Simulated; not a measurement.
# How long does CCSD(T) take for GeSiH6O4?

GeSiH6O4 (SMILES O[Si](O)(O)[O][GeH3]) has 12 atoms, and is taken here as neutral and with spin multiplicity 1. A run at the CCSD(T)/def2-SVP level (136 basis functions) needed 13 s, on 4 threads of an Intel Xeon 6975P-C (Granite Rapids).

Neighbour distances: Ge–O 1.78 Å, Si–O 1.62 to 1.63 Å, Ge–H 1.53 to 1.54 Å, O–H 0.96 Å. Single points, computed with an electronic-structure code. Each run used 4 threads of an Intel Xeon 6975P-C (Granite Rapids).

| Method | Basis | Energy (hartree) | Correlation energy (hartree) | HOMO–LUMO gap (eV) | Dipole (D) | Wall time | Notes |
| --- | --- | --- | --- | --- | --- | --- | --- |
| BLYP-D4 | def2-TZVPP (298 functions) | −2671.40719 | – | 6.23 | – | 2.2 s |  |
| revPBE-D4 | def2-TZVPP (298 functions) | −2671.07845 | – | 6.35 | – | 2.5 s |  |
| B97M-V | def2-TZVPP (298 functions) | −2670.84106 | – | 6.98 | – | 6.5 s |  |
| r²SCAN-D4 | def2-TZVPP (298 functions) | −2671.21636 | – | 7.10 | 0.49 | 4.3 s | also forces |
| HSE06-D4 | def2-TZVPP (298 functions) | −2670.67055 | – | 7.99 | – | 6.0 s |  |
| PBE0-D4 | def2-TZVPP (298 functions) | −2670.69051 | – | 8.77 | – | 3.4 s |  |
| ωB97X-V | def2-TZVPP (298 functions) | −2671.05349 | – | 13.20 | – | 11 s |  |
| B2PLYP | def2-TZVPP (298 functions) | −2670.71670 | – | – | – | 10 s | 18 frozen orbitals |
| MP2 | def2-TZVPP (298 functions) | −2668.98242 | −1.32650 | – | – | 7.0 s | 18 frozen orbitals |
| RPA@PBE | def2-TZVPP (298 functions) | −2669.61046 | −2.04755 | – | – | 7.0 s | 18 frozen orbitals |
| CCSD(T) | def2-SVP (136 functions) | −2667.99099 | −1.11309 | – | – | 13 s | 18 frozen orbitals |

With matching settings and hardware, B2PLYP/def2-TZVPP took about 4.5 times as long as BLYP-D4/def2-TZVPP, MP2/def2-TZVPP about 3.2 times and RPA@PBE/def2-TZVPP about 3.2 times. No ratio to BLYP-D4/def2-TZVPP is drawn for r²SCAN-D4/def2-TZVPP or CCSD(T)/def2-SVP, since the runs differ in settings.

The CCSD(T)/def2-SVP run was launched with `dft run in.yaml --threads 4 --pin off --events-out ev --progress --plain --max-ram 11315MiB`.

Times are wall-clock times, each measured once on a host shared with other jobs, which makes it rough. The program was a development build of December 2026, and later builds may differ in speed. Unless noted, its times include a search for a lower state from other starts. The results hold for the settings shown, and need not be converged.
